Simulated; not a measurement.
# C2H4InNO: results and run times by method

C2H4InNO (SMILES C[O][InH][C]#N) has 9 atoms, and is taken here as neutral and with spin multiplicity 3, which need not be its ground state. A run at the RPA@PBE/def2-mTZVP level (129 basis functions) took 13 s, on 4 threads of an Arm Neoverse V2. Every run below took under a minute.

Neighbour distances include: In–O 1.96 Å, In–C 2.12 Å, C–O 1.41 Å, C–N 1.15 Å. Single points, run with an electronic-structure code. Settings: unrestricted. Each run used 4 threads of an Arm Neoverse V2.

| Method | Basis | Energy (hartree) | Correlation energy (hartree) | Dipole (D) | Wall time | Notes |
| --- | --- | --- | --- | --- | --- | --- |
| LC-ωPBE | def2-mTZVP (129 functions) | −398.48456 | – | 8.12 | 7.0 s | core potential; also forces |
| RPA@PBE | def2-mTZVP (129 functions) | −397.57234 | −1.21738 | – | 13 s | 8 frozen orbitals; core potential |
| CCSDT | STO-3G (51 functions) | −5887.77532 | −0.28241 | – | 16 s | 22 frozen orbitals |

No ratio to LC-ωPBE/def2-mTZVP is drawn for RPA@PBE/def2-mTZVP or CCSDT/STO-3G, since the runs differ in settings. ⟨S²⟩ of the unrestricted determinant reaches 2.16, against 2.00 for a pure spin state.

The RPA@PBE/def2-mTZVP run was launched with `dft run in.yaml --threads 4 --pin off --events-out ev --progress --plain --max-ram 10444MiB`.

Times are wall-clock times, each measured once on a host shared with other jobs, which makes it rough. The times of the program are those of a development build of December 2026. Unless noted, its times include a search for a lower state from other starts. Results belong to these settings; their convergence is not shown here.
